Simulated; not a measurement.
# Timings for Si2H5O: PBE, CCSD(T) and more

Si2H5O (SMILES O[SiH2][SiH2]) has 8 atoms, and is taken here as neutral and with spin multiplicity 2. A run at the CCSD(T)/def2-SVP level (75 basis functions) needed 8.4 s, on 1 thread of an Intel Xeon Platinum 8259CL (Cascade Lake). Every run below took under a minute.

Neighbour distances: Si–Si 2.34 Å, Si–O 1.67 Å, Si–H 1.49 to 1.50 Å, O–H 0.96 Å. Single points, run with an electronic-structure code. Settings: unrestricted. Each run used 1 thread of an Intel Xeon Platinum 8259CL (Cascade Lake).
- PBE0 (def2-TZVPD, 171 functions; also forces): 11 s; energy −656.92704 hartree, dipole 1.10 D
- MP2 (def2-TZVPP, 185 functions; 11 frozen orbitals): 7.2 s; energy −656.16945 hartree, correlation energy −0.47309 hartree
- CCSD(T) (def2-SVP, 75 functions; 11 frozen orbitals): 8.4 s; energy −655.81254 hartree, correlation energy −0.42507 hartree

No ratio to PBE0/def2-TZVPD is drawn for MP2/def2-TZVPP or CCSD(T)/def2-SVP, since the runs differ in settings.

Neighbour distances: Si–Si 2.34 Å, Si–O 1.67 Å, Si–H 1.49 to 1.50 Å, O–H 0.96 Å. Single points, computed with an electronic-structure code. Settings: def2-TZVP (135 functions); unrestricted. Each run used 1 thread of an Arm Neoverse V2.
- PBE: 5.4 s; energy −656.86533 hartree
- HF: 2.9 s; energy −655.69438 hartree

No cost ratio is given, because of searches for a lower state.

The CCSD(T)/def2-SVP run was launched with `dft run input.yaml --threads 1 --pin off --max-ram 2610MiB --events-out events.jsonl --progress --plain --runs-dir runs`.

Times are wall-clock times, each measured once on a shared host, where other jobs can slow it. The program was a development build of December 2026, and later builds may differ in speed. Unless noted, its times include a search for a lower state from other starts. Results belong to these settings; their convergence is not shown here.
